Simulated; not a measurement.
# Timings for Si2H5O2ClF2: PBE, CCSD(T) and more

Si2H5O2ClF2 has 12 atoms, and is taken here as neutral and with spin multiplicity 1. A run at the CCSD(T)/def2-TZVPP level (320 basis functions) needed 13 s, on one NVIDIA H100 GPU and 4 threads of an AMD EPYC 7R13 (Zen 3). Every run below took under a minute.

Neighbour distances include: Si–Cl 2.55 Å, Si–F 1.57 to 1.60 Å, Si–O 1.61 to 1.75 Å, Si–H 1.47 to 1.48 Å. The geometry comes from a search for a transition state. Single points, computed with an electronic-structure code.

| Method | Basis | Energy (hartree) | Correlation energy (hartree) | HOMO–LUMO gap (eV) | Wall time | Hardware | Notes |
| --- | --- | --- | --- | --- | --- | --- | --- |
| LDA | def2-TZVPP (320 functions) | −1386.63113 | – | – | 2.7 s | 1 × NVIDIA H100 + 4 threads, AMD EPYC 7R13 (Zen 3) |  |
| PBE-D4 | def2-TZVPP (320 functions) | −1391.95145 | – | – | 2.6 s | 1 × NVIDIA H100 + 4 threads, AMD EPYC 7R13 (Zen 3) |  |
| B97M-V | def2-TZVPP (320 functions) | −1392.40111 | – | – | 5.5 s | 1 × NVIDIA H100 + 4 threads, AMD EPYC 7R13 (Zen 3) |  |
| r²SCAN-D4 | def2-TZVPP (320 functions) | −1392.55965 | – | – | 3.7 s | 1 × NVIDIA H100 + 4 threads, AMD EPYC 7R13 (Zen 3) |  |
| HF | STO-3G (52 functions) | −1372.58192 | – | – | 0.20 s | 4 threads, AMD EPYC 7R13 (Zen 3) |  |
| B3LYP-D4 | def2-TZVPP (320 functions) | −1392.86249 | – | – | 3.2 s | 1 × NVIDIA H100 + 4 threads, AMD EPYC 7R13 (Zen 3) |  |
| PBE0-D4 | def2-TZVPP (320 functions) | −1392.04648 | – | 7.32 | 4.4 s | 1 × NVIDIA H100 + 4 threads, AMD EPYC 7R13 (Zen 3) |  |
| ωB97M-V | def2-TZVPP (320 functions) | −1392.63520 | – | – | 7.0 s | 1 × NVIDIA H100 + 4 threads, AMD EPYC 7R13 (Zen 3) |  |
| PBE-QIDH | def2-TZVPP (320 functions) | −1391.75356 | – | – | 6.0 s | 1 × NVIDIA H100 + 4 threads, AMD EPYC 7R13 (Zen 3) | 19 frozen orbitals |
| MP2 | def2-QZVPP (588 functions) | −1390.95277 | −1.55892 | – | 5.5 s | 1 × NVIDIA H100 + 4 threads, AMD EPYC 7R13 (Zen 3) | 19 frozen orbitals |
| RPA@PBE | def2-TZVPP (320 functions) | −1391.48442 | −2.23970 | – | 5.5 s | 1 × NVIDIA H100 + 4 threads, AMD EPYC 7R13 (Zen 3) | 19 frozen orbitals |
| CCSD(T) | def2-TZVPP (320 functions) | −1390.86310 | −1.51860 | – | 13 s | 1 × NVIDIA H100 + 4 threads, AMD EPYC 7R13 (Zen 3) | 19 frozen orbitals |

No ratio to PBE-D4/def2-TZVPP is drawn for the higher levels, because of different settings or a GPU on a shared host.

The CCSD(T)/def2-TZVPP run was launched with `dft run in.yaml --threads 4 --pin off --events-out ev --progress --plain --max-ram 46080MiB --backend cuda --devices 0, --max-vram 37GiB`.

Each time is the wall time of a single run on a shared host, where other jobs can slow it. Other jobs may have used the GPU too. The times of the program are those of a development build of December 2026. Unless noted, its times include a search for a lower state from other starts. Results belong to these settings; their convergence is not shown here.
